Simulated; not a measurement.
# The cost of calculations on CuNH3

CuNH3 has 5 atoms, and is taken here with a charge of +1 and with spin multiplicity 1. A run at the MP2/def2-QZVPPD level (262 basis functions) needed 7.0 s, on 2 threads of an Arm Neoverse V1. Every run below took under ten seconds.

Neighbour distances: Cu–N 2.02 Å, N–H 1.02 Å. Single points, run with an electronic-structure code. Settings: def2-SVP (60 functions).

| Method | Energy (hartree) | Correlation energy (hartree) | HOMO–LUMO gap (eV) | Wall time | Hardware | Notes |
| --- | --- | --- | --- | --- | --- | --- |
| PBE | −1696.24218 | – | 2.45 | 1.1 s | 1 thread, AMD EPYC 7R13 (Zen 3) |  |
| revPBE | −1696.44518 | – | – | 1.1 s | 1 thread, AMD EPYC 7R13 (Zen 3) |  |
| r²SCAN | −1696.51576 | – | – | 2.1 s | 1 thread, AMD EPYC 7R13 (Zen 3) | also forces |
| HF | −1694.67960 | – | – | 1.1 s | 1 thread, AMD EPYC 7R13 (Zen 3) | unrestricted |
| B3LYP | −1696.61710 | – | – | 1.1 s | 1 thread, AMD EPYC 7R13 (Zen 3) |  |
| PBE0 | −1696.26226 | – | 5.46 | 1.4 s | 1 thread, AMD EPYC 7R13 (Zen 3) | also forces |
| ωB97M-V | −1696.45349 | – | 9.72 | 4.8 s | 1 thread, AMD EPYC 7R13 (Zen 3) | also forces |
| B2PLYP | −1696.18012 | – | – | 2.0 s | 1 thread, AMD EPYC 7R13 (Zen 3) | 10 frozen orbitals |
| RPA@PBE | −1695.30325 | −0.65093 | – | 1.7 s | 1 thread, AMD EPYC 7R13 (Zen 3) | 10 frozen orbitals |
| CCSD(T) | −1695.14961 | −0.47002 | – | 3.5 s | 1 thread, AMD EPYC 7R13 (Zen 3) | 10 frozen orbitals; also forces |
| CCSDT(Q) | −1695.14798 | −0.46837 | – | 5.0 s | 1 × NVIDIA H100 + 2 threads, AMD EPYC 7R13 (Zen 3) | 10 frozen orbitals |

At the same numerical settings on the same kind of machine, B3LYP took about as long as PBE, B2PLYP about 1.7 times as long and RPA@PBE about 1.5 times as long. No ratio to PBE is drawn for the other higher levels, since the runs differ in hardware or settings. CCSDT(Q) lies 1.63 millihartree above CCSD(T).

Another geometry was used too. Neighbour distances: Cu–N 1.94 Å, N–H 1.02 Å. Single points, computed with an electronic-structure code. Each one ran with 2 threads of an Arm Neoverse V1.

| Method | Basis | Energy (hartree) | Correlation energy (hartree) | Wall time | Notes |
| --- | --- | --- | --- | --- | --- |
| PBE-D4 | def2-TZVPPD (155 functions) | −1696.56416 | – | 1.5 s |  |
| MP2 | def2-QZVPPD (262 functions) | −1695.76862 | −0.75372 | 7.0 s | 10 frozen orbitals |

No cost ratio is given, since the runs differ in settings.

The MP2/def2-QZVPPD run was launched with `dft run in.yaml --threads 2 --pin off --events-out ev --progress --plain --max-ram 5222MiB`.

Each time is the wall time of a single run on a shared host, where other jobs can slow it. Other jobs may have used the GPU too. The program was a development build of December 2026, and later builds may differ in speed. Unless noted, its times include a search for a lower state from other starts. The results hold for the settings shown, and need not be converged.
